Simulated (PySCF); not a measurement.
# What TPSS and M06-L cost for DyH5O

DyH5O has 7 atoms, and is taken here as neutral and with spin multiplicity 1. A run at the M06-L level (72 basis functions) needed 3.9 s in PySCF, on 2 threads of an Arm Neoverse V2, building on an earlier run. Every run below took under ten seconds.

Neighbour distances: Dy–O 2.31 Å, Dy–H 2.01 to 2.33 Å, O–H 0.96 to 1.03 Å. Single points with forces, computed with PySCF 2.14.0. Settings: Dy lcecp-1-SVP with ECP55, H def2-SVP, O def2-SVP (72 functions); density fitting; 9 f electrons in the core, outside the multiplicity; started from an earlier run. Each run used 2 threads of an Arm Neoverse V2.

| Method | Energy (hartree) | HOMO–LUMO gap (eV) | Dipole (D) | Wall time |
| --- | --- | --- | --- | --- |
| M06-L | −115.19277 | 4.56 | 4.18 | 3.9 s |
| TPSS | −115.21376 | 3.88 | 4.26 | 3.6 s |

No ratio is drawn from the two times, because of a start from an earlier run.

The M06-L run was launched with `OMP_NUM_THREADS=2 python run.py`.

Times are wall-clock times, each measured once on a shared host, where other jobs can slow it. Results belong to these settings; their convergence is not shown here.
